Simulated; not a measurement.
# How long does r²SCAN take for BSiH3?

BSiH3 has 5 atoms, and is taken here as neutral and with spin multiplicity 1. A run at the r²SCAN-D4/def2-TZVP level (86 basis functions) took 2.1 s, on 1 thread of an Arm Neoverse V2. Every run below took under ten seconds.

Neighbour distances: B–Si 1.96 Å, Si–H 1.48 Å. No bond of normal length joins BSiH2 and H, which come within 1.47 Å. Single point with forces, computed with an electronic-structure code. Settings: def2-TZVP (86 functions). r²SCAN-D4 took 2.1 s on 1 thread of an Arm Neoverse V2. Result: energy −315.95572 hartree, dipole 0.18 D.

Another geometry was used too. Neighbour distances: B–Si 1.93 Å, Si–H 1.47 Å. No bond of normal length joins BSiH2 and H, which come within 1.46 Å. Single point with forces, run with an electronic-structure code. Settings: def2-TZVP (86 functions). HF took 0.55 s on 1 thread of an Intel Xeon Platinum 8375C (Ice Lake). Result: energy −315.22348 hartree, dipole 0.12 D.

The r²SCAN-D4 run was launched with `dft run input.yaml --threads 1 --pin off --max-ram 2560MiB --backend cpu --events-out ev --progress --plain --runs-dir out`.

Each time is the wall time of a single run on a shared host, where other jobs can slow it. The program was a development build of December 2026, and later builds may differ in speed. Unless noted, its times include a search for a lower state from other starts. Results belong to these settings; their convergence is not shown here.
